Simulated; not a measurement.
# How long does PBE0 take for CH5SSi?

CH5SSi (SMILES C[SiH2][S-]) has 8 atoms, and is taken here with a charge of −1 and with spin multiplicity 3, which need not be its ground state. A run at the PBE0/def2-TZVPD level (171 basis functions) finished in 29 s, on 2 threads of an Arm Neoverse V1. Every run below took under a minute.

Neighbour distances: Si–S 2.06 Å, Si–C 1.91 Å, Si–H 1.52 Å, C–H 1.10 Å. Single point, computed with an electronic-structure code. Settings: def2-TZVPD (171 functions); unrestricted. PBE0 took 29 s on 2 threads of an Arm Neoverse V1. Result: energy −728.46975 hartree.

Another geometry was used too. Neighbour distances: Si–S 2.03 Å, Si–C 1.91 Å, Si–H 1.49 Å, C–H 1.09 Å. Single point, run with an electronic-structure code. Settings: def2-SVPD (111 functions); unrestricted; no search from other starts. r²SCAN-D4 took 17 s on 2 threads of an Arm Neoverse V1. Result: energy −728.40484 hartree.

The PBE0/def2-TZVPD run was launched with `dft run input.yaml --threads 2 --pin off --max-ram 4350MiB --events-out events.jsonl --progress --plain --runs-dir runs`.

Times are wall-clock times, each measured once on a host shared with other jobs, which makes it rough. The program was a development build of December 2026, and later builds may differ in speed. Unless noted, its times include a search for a lower state from other starts. Results belong to these settings; their convergence is not shown here.
